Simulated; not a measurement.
# C5H8F2S at 2 levels of theory: results, times and hardware

C5H8F2S (SMILES CSC(C)=CC(F)F) has 16 atoms, and is taken here as neutral and with spin multiplicity 1. A run at the r²SCAN-D4/def2-SVP level (156 basis functions) needed 2.3 s, on 4 threads of an Arm Neoverse V1. Every run below took under ten seconds.

Neighbour distances: C–S 1.77 to 1.82 Å, C–F 1.36 Å, C–C 1.33 to 1.49 Å, C–H 1.08 to 1.10 Å. Single points, computed with an electronic-structure code. Hardware for each run: 4 threads of an Arm Neoverse V1.
- r²SCAN-D4 (def2-SVP, 156 functions; no search from other starts): 2.3 s; energy −792.55143 hartree
- HF (STO-3G, 52 functions): 0.22 s; energy −780.90980 hartree

No cost ratio is given, since the runs differ in settings.

The r²SCAN-D4/def2-SVP run was launched with `dft run input.yaml --threads 4 --pin off --max-ram 7830MiB --events-out events.jsonl --progress --plain --runs-dir runs`.

Times are wall-clock times, each measured once on a shared host, where other jobs can slow it. The program was a development build of December 2026, and later builds may differ in speed. Unless noted, its times include a search for a lower state from other starts. The results hold for the settings shown, and need not be converged.
